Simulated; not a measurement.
What PBE and B3LYP cost for Ga13Sb14H34

Ga13Sb14H34 has 61 atoms, and is taken here as neutral and with spin multiplicity 2. A run at the B3LYP-D4/def2-SVP level (950 basis functions) finished in 26 s, on one NVIDIA H100 GPU and 10 threads of an AMD EPYC 7R13 (Zen 3), building on an earlier run. Every run below took under a minute.

Neighbour distances: Ga–Sb 2.63 to 2.76 Å, Sb–H 1.71 to 1.72 Å, Ga–H 1.57 to 1.58 Å. Single points, computed with an electronic-structure code. Settings: def2-SVP (950 functions); unrestricted; no search from other starts; density fitting; core potential. Each one ran with one NVIDIA H100 GPU and 10 threads of an AMD EPYC 7R13 (Zen 3).

Method    Energy (hartree)  Wall time  Notes
PBE-D4    −28400.60759      9.5 s      started from an earlier run
B3LYP-D4  −28406.37092      26 s       started from an earlier run
PBE0-D4   −28401.34276      25 s

No ratio to PBE-D4 is drawn for B3LYP-D4 or PBE0-D4, because of different settings or a start from an earlier run.

The B3LYP-D4 run was launched with:
    dft run in.yaml --threads 10 --pin off --events-out ev --progress --plain --max-ram 110592MiB --backend cuda --devices 0, --max-vram 75GiB

Each time is the wall time of a single run on a host shared with other jobs, which makes it rough. The program was a development build of December 2026, and later builds may differ in speed. Results belong to these settings; their convergence is not shown here.
